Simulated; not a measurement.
# HfSn2S6 at 2 levels of theory: results, times and hardware

The system is a crystal of composition HfSn2S6. A run at the r²SCAN level (9 atoms, 6×6×4 k mesh) finished in 86 s, on 4 threads of an Arm Neoverse V1. Every run below took under five minutes.

Cell: 9 atoms, space group P-31m, edges of 6.413, 6.413 and 6.852 Å, angles of 90°, 90° and 120°, 27.12 Å³ per atom. Single points with forces and stress, run with an electronic-structure code. Settings: no spin polarisation. Hardware for each run: 4 threads of an Arm Neoverse V1.

| Method | Basis | k mesh | Gap (eV) | Pressure (GPa) | Largest force (eV/Å) | Wall time | Notes |
| --- | --- | --- | --- | --- | --- | --- | --- |
| PBE | PAW, 420 eV | 3×3×4 | 1.37 | 0.0 | 0.010 | 2.6 s |  |
| r²SCAN | PAW, 500 eV | 6×6×4 | 1.29 | −1.7 | 0.235 | 86 s | also bands on a path, DOS, Bader charges, populations and fields on a grid |

No ratio is drawn from the two times, since the runs differ in settings.

The r²SCAN run was launched with `dft run input.yaml --threads 4 --pin off --max-ram 8192MiB --backend cpu --events-out ev --progress --plain --runs-dir out`.

Times are wall-clock times, each measured once on a shared host, where other jobs can slow it. The program was a development build of December 2026, and later builds may differ in speed. Gaps are read on the k mesh, which can miss the band edges. The results hold for the settings shown, and need not be converged.
